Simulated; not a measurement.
# Timings for In11As10H28: PBE, RPA@PBE and more

In11As10H28 has 49 atoms, and is taken here with a charge of −1 and with spin multiplicity 1. A run at the RPA@PBE/def2-SVP level (746 basis functions) took 19 s, on one NVIDIA H100 GPU and 11 threads of an AMD EPYC 7R13 (Zen 3), building on an earlier run.

Neighbour distances: In–As 2.64 to 2.78 Å, In–H 1.74 to 1.75 Å, As–H 1.53 Å. Single points, computed with an electronic-structure code. Settings: no search from other starts; core potential; started from an earlier run. Hardware for each run: one NVIDIA H100 GPU and 11 threads of an AMD EPYC 7R13 (Zen 3).

| Method | Basis | Energy (hartree) | Correlation energy (hartree) | HOMO–LUMO gap (eV) | Wall time | Notes |
| --- | --- | --- | --- | --- | --- | --- |
| PBE-D4 | def2-SVP (746 functions) | −24461.51049 | – | 3.27 | 8.5 s | density fitting |
| r²SCAN-D4 | def2-TZVP (1198 functions) | −24468.42248 | – | 3.64 | 9.5 s | density fitting |
| PBE0-D4 | def2-SVP (746 functions) | −24462.21680 | – | 4.85 | 10 s | density fitting |
| MP2 | def2-SVP (746 functions) | −24440.76601 | −3.50017 | – | 14 s | 134 frozen orbitals |
| RPA@PBE | def2-SVP (746 functions) | −24442.43715 | −5.59139 | – | 19 s | 134 frozen orbitals |

No ratio to PBE-D4/def2-SVP is drawn for the higher levels, because of different settings or a start from an earlier run.

The RPA@PBE/def2-SVP run was launched with `dft run in.yaml --threads 11 --pin off --events-out ev --progress --plain --max-ram 174080MiB --backend cuda --devices 0, --max-vram 75GiB`.

Each time is the wall time of a single run on a shared host, where other jobs can slow it. The program was a development build of December 2026, and later builds may differ in speed. Results belong to these settings; their convergence is not shown here.
